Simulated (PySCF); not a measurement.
# Timings for C5H9FO2: LC-ωPBE and PBE0

C5H9FO2 (SMILES CCC1(F)COCO1) has 17 atoms, and is taken here as neutral and with spin multiplicity 1. A TDDFT calculation at the PBE0/def2-SVPD level (241 basis functions) needed 47 s in PySCF, on 1 thread of an Arm Neoverse V1.

Neighbour distances: C–F 1.40 Å, C–O 1.38 to 1.41 Å, C–C 1.52 to 1.55 Å, C–H 1.09 to 1.11 Å. TDDFT calculations with polarisability, run with PySCF 2.14.0 (with in-house routines). Settings: def2-SVPD (241 functions); density fitting. Hardware for each run: 1 thread of an Arm Neoverse V1.

| Method | Lowest singlet excitation (eV) | HOMO–LUMO gap (eV) | Wall time | Notes |
| --- | --- | --- | --- | --- |
| LC-ωPBE | 8.27 | 13.15 | 68 s | 3 singlets |
| PBE0 | 7.55 | 8.69 | 47 s | 6 singlets and 2 triplets |

No cost ratio is given, since the runs differ in settings.

Each time is the wall time of a single run on a host shared with other jobs, which makes it rough. The results hold for the settings shown, and need not be converged.
